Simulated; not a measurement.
# How long does CCSD(T) take for C2NaO?

C2NaO has 4 atoms, and is taken here with a charge of −1 and with spin multiplicity 1. A run at the CCSD(T)/def2-TZVPPD level (149 basis functions) finished in 48 s, on 2 threads of an Arm Neoverse V1. Every run below took under a minute.

Neighbour distances: Na–C 2.19 to 2.89 Å, C–O 1.22 Å, C–C 1.29 Å. Single points, run with an electronic-structure code. Settings: def2-TZVPPD (149 functions). Each one ran with 2 threads of an Arm Neoverse V1.
- PBE-D4: 8.0 s; energy −313.45551 hartree
- r²SCAN-D4: 17 s; energy −313.62109 hartree
- B3LYP-D4: 7.0 s; energy −313.75220 hartree
- PBE0-D4: 4.9 s; energy −313.45177 hartree, HOMO–LUMO gap 1.29 eV
- ωB97M-V: 11 s; energy −313.66493 hartree
- CCSD(T) (4 frozen orbitals): 48 s; energy −313.17771 hartree, correlation energy −0.77040 hartree

At the same numerical settings on the same kind of machine, r²SCAN-D4 took about 2.1 times as long as PBE-D4, ωB97M-V about 1.4 times and CCSD(T) about 6.0 times. The highest filled level lies above zero in at least one run, where the extra charge is then held only by the finite basis.

The CCSD(T) run was launched with `dft run in.yaml --threads 2 --pin off --events-out ev --progress --plain --max-ram 4352MiB`.

Each time is the wall time of a single run on a host shared with other jobs, which makes it rough. The times of the program are those of a development build of December 2026. Unless noted, its times include a search for a lower state from other starts. Results belong to these settings; their convergence is not shown here.
